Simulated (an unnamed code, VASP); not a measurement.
# Nb2CP at 3 levels of theory: results, times and hardware

The system is a crystal of composition Nb2CP. A relaxation of cell and atoms at the r²SCAN level (8 atoms, 9×9×3 k mesh) took 19 min in VASP, with 1 MPI rank on an AMD EPYC 9R45 (Zen 5).

Starting cell: 8 atoms, space group P6_3/mmc, edges of 3.320, 3.320 and 11.585 Å, angles of 90°, 90° and 120°, 13.83 Å³ per atom. Relaxations of cell and atoms, run with VASP 6.6.1. Settings: plane waves to 600 eV with PAW (C, Nb_sv, P); a 9×9×3 k mesh; no spin polarisation. Each one ran with 1 MPI rank on an AMD EPYC 9R45 (Zen 5).
- SCAN: 41 min; relaxed volume 13.55 Å³/atom, no gap
- r²SCAN: 19 min; relaxed volume 13.64 Å³/atom, no gap

No cost ratio is given, because of possibly different numbers of steps.

The starting cell is the same as at the start above. Relaxation of cell and atoms, run with the unnamed code. Settings: plane waves to 420 eV with PAW; a 15×15×4 k mesh; no spin polarisation. PBE result: relaxed volume 13.68 Å³/atom, no gap.

The r²SCAN run was launched with `mpirun -np 1 vasp_std > vasp.out`.

Times are wall-clock times, each measured once on a shared host, where other jobs can slow it. The unnamed code was a development build of December 2026. Results belong to these settings; their convergence is not shown here.
